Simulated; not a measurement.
# MgHSe at 13 levels of theory: results, times and hardware

MgHSe has 3 atoms, and is taken here with a charge of +1 and with spin multiplicity 3, which need not be its ground state. A run at the CCSDT(Q)/cc-pVDZ level (50 basis functions) needed 22 s, on 1 thread of an Arm Neoverse N1. Every run below took under five minutes.

Neighbour distances: Mg–Se 2.43 Å, Mg–H 1.69 Å. Single points, computed with an electronic-structure code. Each one ran with 1 thread of an Arm Neoverse N1.

| Method | Basis | Energy (hartree) | Correlation energy (hartree) | Wall time | Notes |
| --- | --- | --- | --- | --- | --- |
| PBE | cc-pVDZ (50 functions) | −2601.37847 | – | 20 s | unrestricted |
| B97M-V | cc-pVDZ (50 functions) | −2601.38774 | – | 73 s | unrestricted |
| r²SCAN | cc-pVDZ (50 functions) | −2601.82565 | – | 55 s | unrestricted; also forces |
| HF | cc-pVDZ (50 functions) | −2599.73602 | – | 4.0 s | unrestricted |
| B3LYP | cc-pVDZ (50 functions) | −2601.92352 | – | 18 s | unrestricted |
| CAM-B3LYP | cc-pVDZ (50 functions) | −2601.98863 | – | 9.0 s | unrestricted |
| ωB97M-V | cc-pVDZ (50 functions) | −2601.72129 | – | 45 s | unrestricted; also forces |
| B2PLYP | cc-pVDZ (50 functions) | −2601.33016 | – | 12 s | 19 frozen orbitals; unrestricted |
| RPA@PBE | cc-pVDZ (50 functions) | −2599.93933 | −0.24844 | 28 s | 19 frozen orbitals; unrestricted |
| SC-NEVPT2(4,4) | 6-31G (44 functions) | −2599.43200 | – | 3.7 s | frozen core; restricted open-shell |
| CCSD(T) | cc-pVDZ (50 functions) | −2599.86174 | −0.12573 | 17 s | 19 frozen orbitals; unrestricted; also forces |
| CCSDT | cc-pVDZ (50 functions) | −2599.86215 | −0.12614 | 19 s | 19 frozen orbitals; unrestricted |
| CCSDT(Q) | cc-pVDZ (50 functions) | −2599.86226 | −0.12624 | 22 s | 19 frozen orbitals; unrestricted |

No ratio to PBE/cc-pVDZ is drawn for the higher levels, because of different settings or searches for a lower state. CCSDT(Q)/cc-pVDZ lies 0.52 millihartree below CCSD(T)/cc-pVDZ.

The CCSDT(Q)/cc-pVDZ run was launched with `dft run in.yaml --threads 1 --pin off --events-out ev --progress --plain --max-ram 2393MiB`.

Each time is the wall time of a single run on a shared host, where other jobs can slow it. The program was a development build of December 2026, and later builds may differ in speed. Unless noted, its times include a search for a lower state from other starts. The results hold for the settings shown, and need not be converged.
